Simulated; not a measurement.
# What PBE and CCSD(T) cost for AlBNH5

AlBNH5 has 8 atoms, and is taken here as neutral and with spin multiplicity 1. A run at the CCSD(T)/def2-TZVPP level (174 basis functions) took 19 s, on 2 threads of an Intel Xeon Platinum 8259CL (Cascade Lake).

Neighbour distances include: Al–N 1.77 Å, Al–B 2.13 Å, Al–H 1.59 Å, N–H 1.01 Å. Single points, run with an electronic-structure code. Settings: def2-TZVPP (174 functions). Each one ran with 2 threads of an Intel Xeon Platinum 8259CL (Cascade Lake).

| Method | Energy (hartree) | Correlation energy (hartree) | HOMO–LUMO gap (eV) | Wall time | Notes |
| --- | --- | --- | --- | --- | --- |
| PBE-D4 | −324.80147 | – | – | 1.6 s |  |
| r²SCAN-D4 | −324.97763 | – | – | 2.7 s |  |
| B3LYP-D4 | −325.10204 | – | – | 2.5 s |  |
| PBE0-D4 | −324.83928 | – | 5.09 | 2.3 s |  |
| ωB97M-V | −324.99469 | – | – | 6.0 s |  |
| CCSD(T) | −324.44273 | −0.44818 | – | 19 s | 7 frozen orbitals |

At the same numerical settings on the same kind of machine, r²SCAN-D4 took about 1.7 times as long as PBE-D4, ωB97M-V about 3.8 times and CCSD(T) about 12 times.

The CCSD(T) run was launched with `dft run in.yaml --threads 2 --pin off --events-out ev --progress --plain --max-ram 4352MiB`.

Each time is the wall time of a single run on a host shared with other jobs, which makes it rough. The times of the program are those of a development build of December 2026. Unless noted, its times include a search for a lower state from other starts. Results belong to these settings; their convergence is not shown here.
